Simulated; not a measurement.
How long does r²SCAN take for CH3ClMoO2S?

CH3ClMoO2S has 9 atoms, and is taken here as neutral and with spin multiplicity 1. A run at the r²SCAN-D4/def2-SVP level (124 basis functions) took 4.5 s, on 2 threads of an Arm Neoverse V2. Every run below took under ten seconds.

Neighbour distances include: Mo–Cl 2.21 Å, Mo–S 3.01 Å, Mo–O 1.63 to 1.65 Å, Mo–C 1.98 Å. Single points, run with an electronic-structure code. Each one ran with 2 threads of an Arm Neoverse V2.

Method     Basis                     Energy (hartree)  HOMO–LUMO gap (eV)  Wall time  Notes
r²SCAN-D4  def2-SVP (124 functions)  −1116.47156       3.13                4.5 s      no search from other starts; core potential
HF         STO-3G (63 functions)     −4970.52639       –                   0.84 s

No ratio is drawn from the two times, since the runs differ in settings.

The r²SCAN-D4/def2-SVP run was launched with:
    dft run input.yaml --threads 2 --pin off --max-ram 5220MiB --events-out events.jsonl --progress --plain --runs-dir runs

Times are wall-clock times, each measured once on a shared host, where other jobs can slow it. The program was a development build of December 2026, and later builds may differ in speed. Unless noted, its times include a search for a lower state from other starts. The results hold for the settings shown, and need not be converged.
